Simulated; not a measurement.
# C4H16BNSi2 at 2 levels of theory: results, times and hardware

C4H16BNSi2 (SMILES BN([SiH2]C)[Si](C)(C)C) has 24 atoms, and is taken here as neutral and with spin multiplicity 3, which need not be its ground state. A run at the r²SCAN+rVV10/ANO-RCC-VTZP level (472 basis functions) needed 37 s, on one NVIDIA H100 GPU and 5 threads of an AMD EPYC 7R13 (Zen 3). Every run below took under a minute.

Neighbour distances include: Si–N 1.76 to 1.77 Å, Si–C 1.86 to 1.87 Å, B–N 1.40 Å, Si–H 1.48 to 1.49 Å. Single point with forces, run with an electronic-structure code. Settings: ANO-RCC-VTZP (472 functions); unrestricted. r²SCAN+rVV10 took 37 s on one NVIDIA H100 GPU and 5 threads of an AMD EPYC 7R13 (Zen 3). Result: energy −821.69472 hartree, dipole 4.12 D.

Another geometry was used too. Neighbour distances include: Si–N 1.85 to 1.86 Å, Si–C 1.96 to 1.97 Å, B–N 1.47 Å, Si–H 1.56 to 1.57 Å. The geometry need not be a minimum. Single point, run with an electronic-structure code. Settings: STO-3G (64 functions); unrestricted. B97 took 12 s on 5 threads of an AMD EPYC 7R13 (Zen 3). Result: energy −810.78837 hartree.

The r²SCAN+rVV10/ANO-RCC-VTZP run was launched with `dft run in.yaml --threads 5 --pin off --events-out ev --progress --plain --max-ram 66560MiB --backend cuda --devices 0, --max-vram 37GiB`.

Each time is the wall time of a single run on a shared host, where other jobs can slow it. Other jobs may have used the GPU too. The program was a development build of December 2026, and later builds may differ in speed. Unless noted, its times include a search for a lower state from other starts. The results hold for the settings shown, and need not be converged.
